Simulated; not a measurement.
# How long does CCSD(T) take for CH4F2O2SW?

CH4F2O2SW (SMILES C[O][W]([OH])([F])([F])=[S]) has 11 atoms, and is taken here as neutral and with spin multiplicity 1. A run at the CCSD(T)/def2-SVP level (140 basis functions) needed 54 s, on 4 threads of an Arm Neoverse V1. Every run below took under a minute.

Neighbour distances include: W–S 2.11 Å, W–F 1.86 to 1.88 Å, W–O 1.86 to 1.88 Å, C–O 1.40 Å. Single points, run with an electronic-structure code. Settings: core potential. Hardware for each run: 4 threads of an Arm Neoverse V1.

| Method | Basis | Energy (hartree) | Correlation energy (hartree) | HOMO–LUMO gap (eV) | Dipole (D) | Wall time | Notes |
| --- | --- | --- | --- | --- | --- | --- | --- |
| LDA | def2-TZVPP (309 functions) | −852.20859 | – | 3.13 | – | 2.5 s |  |
| BLYP-D4 | def2-TZVPP (309 functions) | −856.33396 | – | 3.15 | – | 4.5 s |  |
| B97M-V | def2-TZVPP (309 functions) | −856.15177 | – | 3.62 | – | 19 s |  |
| r²SCAN-D4 | def2-TZVPP (309 functions) | −856.21524 | – | 3.54 | 3.97 | 10 s | also forces |
| HSE06-D4 | def2-TZVPP (309 functions) | −855.79204 | – | 4.45 | – | 7.5 s |  |
| PBE0-D4 | def2-TZVPP (309 functions) | −855.81707 | – | 5.23 | – | 7.0 s |  |
| ωB97X-V | def2-TZVPP (309 functions) | −856.12179 | – | 9.67 | – | 17 s |  |
| PBE-QIDH | def2-TZVPP (309 functions) | −855.57367 | – | – | – | 15 s | 10 frozen orbitals |
| MP2 | def2-TZVPP (309 functions) | −854.93503 | −1.84255 | – | – | 8.5 s | 10 frozen orbitals |
| RPA@PBE | def2-TZVPP (309 functions) | −855.69682 | −2.73216 | – | – | 15 s | 10 frozen orbitals |
| CCSD(T) | def2-SVP (140 functions) | −853.87265 | −1.44262 | – | – | 54 s | 10 frozen orbitals |

At the same numerical settings on the same kind of machine, PBE-QIDH/def2-TZVPP took about 6.0 times as long as LDA/def2-TZVPP, MP2/def2-TZVPP about 3.4 times and RPA@PBE/def2-TZVPP about 5.8 times. No ratio to LDA/def2-TZVPP is drawn for r²SCAN-D4/def2-TZVPP or CCSD(T)/def2-SVP, since the runs differ in settings.

The CCSD(T)/def2-SVP run was launched with `dft run in.yaml --threads 4 --pin off --events-out ev --progress --plain --max-ram 11315MiB`.

Each time is the wall time of a single run on a shared host, where other jobs can slow it. The times of the program are those of a development build of December 2026. Unless noted, its times include a search for a lower state from other starts. The results hold for the settings shown, and need not be converged.
